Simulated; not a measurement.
# The cost of calculations on C6H5NO2

C6H5NO2 (SMILES O=[N+]([O-])c1ccccc1) has 14 atoms, and is taken here as neutral and with spin multiplicity 1. A run at the CCSD(T)/def2-TZVPP level (349 basis functions) needed 19 s, on one NVIDIA H100 GPU and 2 threads of an AMD EPYC 7R13 (Zen 3).

Neighbour distances: N–O 1.21 Å, C–N 1.47 Å, C–C 1.38 to 1.39 Å, C–H 1.08 Å. Single points, run with an electronic-structure code.

| Method | Basis | Energy (hartree) | Correlation energy (hartree) | HOMO–LUMO gap (eV) | Dipole (D) | Wall time | Hardware | Notes |
| --- | --- | --- | --- | --- | --- | --- | --- | --- |
| BLYP-D4 | def2-TZVPP (349 functions) | −436.84660 | – | 3.42 | – | 6.5 s | 1 × NVIDIA H100 + 2 threads, AMD EPYC 7R13 (Zen 3) |  |
| revPBE-D4 | def2-TZVPP (349 functions) | −436.86450 | – | 3.42 | – | 7.0 s | 1 × NVIDIA H100 + 2 threads, AMD EPYC 7R13 (Zen 3) |  |
| B97M-V | def2-TZVPP (349 functions) | −436.89139 | – | 4.06 | – | 8.5 s | 1 × NVIDIA H100 + 2 threads, AMD EPYC 7R13 (Zen 3) |  |
| r²SCAN-D3(BJ) | def2-SVP (151 functions) | −436.20389 | – | – | 4.37 | 32 s | 2 threads, AMD EPYC 7R13 (Zen 3) | also forces |
| HSE06-D4 | def2-TZVPP (349 functions) | −436.42294 | – | 4.88 | – | 12 s | 1 × NVIDIA H100 + 2 threads, AMD EPYC 7R13 (Zen 3) |  |
| PBE0-D4 | def2-TZVPP (349 functions) | −436.44543 | – | 5.65 | – | 8.0 s | 1 × NVIDIA H100 + 2 threads, AMD EPYC 7R13 (Zen 3) |  |
| r²SCAN0-D4 | def2-TZVPP (349 functions) | −436.63287 | – | 5.82 | – | 11 s | 1 × NVIDIA H100 + 2 threads, AMD EPYC 7R13 (Zen 3) |  |
| B2PLYP | def2-TZVPP (349 functions) | −436.59052 | – | – | – | 9.5 s | 1 × NVIDIA H100 + 2 threads, AMD EPYC 7R13 (Zen 3) | 9 frozen orbitals |
| MP2 | def2-QZVPP (663 functions) | −436.08781 | −1.72538 | – | – | 19 s | 1 × NVIDIA H100 + 2 threads, AMD EPYC 7R13 (Zen 3) | 9 frozen orbitals |
| RPA@PBE | def2-TZVPP (349 functions) | −436.72307 | −2.47231 | – | – | 6.0 s | 1 × NVIDIA H100 + 2 threads, AMD EPYC 7R13 (Zen 3) | 9 frozen orbitals |
| CCSD(T) | def2-TZVPP (349 functions) | −436.04894 | −1.70519 | – | – | 19 s | 1 × NVIDIA H100 + 2 threads, AMD EPYC 7R13 (Zen 3) | 9 frozen orbitals |

No ratio to BLYP-D4/def2-TZVPP is drawn for the higher levels, because of different hardware or settings or a GPU on a shared host. A busy host probably lengthened several of these runs.

Neighbour distances at the start: N–O 1.23 Å, C–N 1.49 Å, C–C 1.40 to 1.41 Å, C–H 1.10 Å. Geometry optimisations, computed with an electronic-structure code.

| Method | Basis | Energy (hartree) | Dipole (D) | Wall time | Hardware |
| --- | --- | --- | --- | --- | --- |
| PBE-D4 | def2-SVP (151 functions) | −435.96272 | 4.16 | 9.2 s | 4 threads, Arm Neoverse V2 |
| r²SCAN-D4 | def2-TZVP (309 functions) | −436.70275 | 4.58 | 86 s | 4 threads, Intel Xeon at 2.5 GHz (Skylake/Cascade Lake) |
| B3LYP-D4 | def2-TZVP (309 functions) | −436.95002 | 4.67 | 2.2 min | 4 threads, Intel Xeon at 2.5 GHz (Skylake/Cascade Lake) |

No ratio to PBE-D4/def2-SVP is drawn for r²SCAN-D4/def2-TZVP or B3LYP-D4/def2-TZVP, since the runs differ in hardware and settings.

The CCSD(T)/def2-TZVPP run was launched with `dft run in.yaml --threads 2 --pin off --events-out ev --progress --plain --max-ram 32768MiB --backend cuda --devices 0, --max-vram 18GiB`.

Each time is the wall time of a single run on a shared host, where other jobs can slow it. Other jobs may have used the GPU too. The times of the program are those of a development build of December 2026. Unless noted, its times include a search for a lower state from other starts. The results hold for the settings shown, and need not be converged.
